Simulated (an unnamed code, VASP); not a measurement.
Timings for Cs2Se: PBE, G₀W₀@PBE and more

The system is a crystal of composition Cs2Se. A run at the G₀W₀@PBE level (3 atoms, 2×2×2 k mesh) finished in 7.8 min in the unnamed code, on 4 threads of an Intel Xeon at 2.5 GHz (Skylake/Cascade Lake).

Cell: 6 atoms, space group R-3m, edges of 11.199 Å, angles of 29.5°, 50.14 Å³ per atom. Single points with forces and stress, computed with the unnamed code. Settings: a 4×4×4 k mesh; no spin polarisation.

Method  Basis        Gap (eV)  Pressure (GPa)  Largest force (eV/Å)  Wall time  Hardware                                                 Notes
PBE     PAW, 420 eV  1.64      0.3             0.036                 10 s       4 threads, Intel Xeon at 2.5 GHz (Skylake/Cascade Lake)  also fields on a grid
r²SCAN  PAW, 500 eV  2.03      0.0             0.000                 11 s       2 threads, Arm Neoverse V2
HSE06   PAW, 420 eV  2.42      0.1             0.060                 7.1 min    4 threads, Arm Neoverse V1                               also bands on a path
PBE0    PAW, 420 eV  3.10      0.0             0.062                 7.4 min    4 threads, Arm Neoverse V1                               also bands on a path

No ratio to PBE is drawn for r²SCAN, HSE06 or PBE0, since the runs differ in hardware and settings. From PBE to HSE06 the gap goes from 1.64 to 2.42 eV.

Another cell: 3 atoms, edges of 5.970 Å, angles of 60.1°, 50.25 Å³ per atom. Single points, run with the unnamed code. Settings: no spin polarisation.

Method    Basis        k mesh  Gap (eV)  Pressure (GPa)  Largest force (eV/Å)  Wall time  Hardware                                                 Notes
PBE       PAW, 420 eV  6×6×6   1.83      0.3             0.010                 3.6 s      4 threads, Arm Neoverse N1                               also forces and stress
G₀W₀@PBE  PAW, 500 eV  2×2×2   3.10      –               –                     7.8 min    4 threads, Intel Xeon at 2.5 GHz (Skylake/Cascade Lake)  942 empty bands; screening to 300 eV; contour deformation

No ratio is drawn from the two times, since the runs differ in hardware and settings. The 3.10 eV of G₀W₀@PBE is a quasiparticle gap; its starting point has 1.79 eV.

Starting cell: 3 atoms, space group Fm-3m, edges of 6.014 Å, angles of 60°, 51.31 Å³ per atom. Relaxations of cell and atoms, run with the unnamed code. Settings: a 6×6×6 k mesh; no spin polarisation. Each run used 2 threads of an Arm Neoverse N1.

Method  Basis        Relaxed volume (Å³/atom)  Gap (eV)  Wall time  Notes
LDA     PAW, 420 eV  44.72                     1.72      29 s       also fields on a grid
r²SCAN  PAW, 500 eV  50.14                     2.16      42 s

No ratio is drawn from the two times, since the runs differ in settings.

Another cell: 3 atoms, space group Fm-3m, edges of 5.969 Å, angles of 60°, 50.14 Å³ per atom. Single points with forces and stress, computed with VASP 6.6.1. Settings: no spin polarisation.

Method  Basis                    k mesh  Gap (eV)  Pressure (GPa)  Hardware                           Notes
PBE     PAW (Cs_sv, Se), 500 eV  4×4×4   1.83      0.3             1 MPI rank, AMD EPYC 7R13 (Zen 3)
r²SCAN  PAW (Cs_sv, Se), 550 eV  6×6×6   2.16      0.1             1 MPI rank, AMD EPYC 7R13 (Zen 3)
PBE0    PAW (Cs_sv, Se), 400 eV  4×4×4   3.32      0.0             1 MPI rank, AMD EPYC 9R14 (Zen 4)  also fields on a grid

The G₀W₀@PBE run was launched with:
    dft run input.yaml --threads 4 --pin off --max-ram 12288MiB --backend cpu --events-out ev --progress --plain --runs-dir out

Each time is the wall time of a single run on a host shared with other jobs, which makes it rough. The times of the unnamed code are those of a development build of December 2026. Gaps are read on the k mesh, which can miss the band edges. The results hold for the settings shown, and need not be converged.
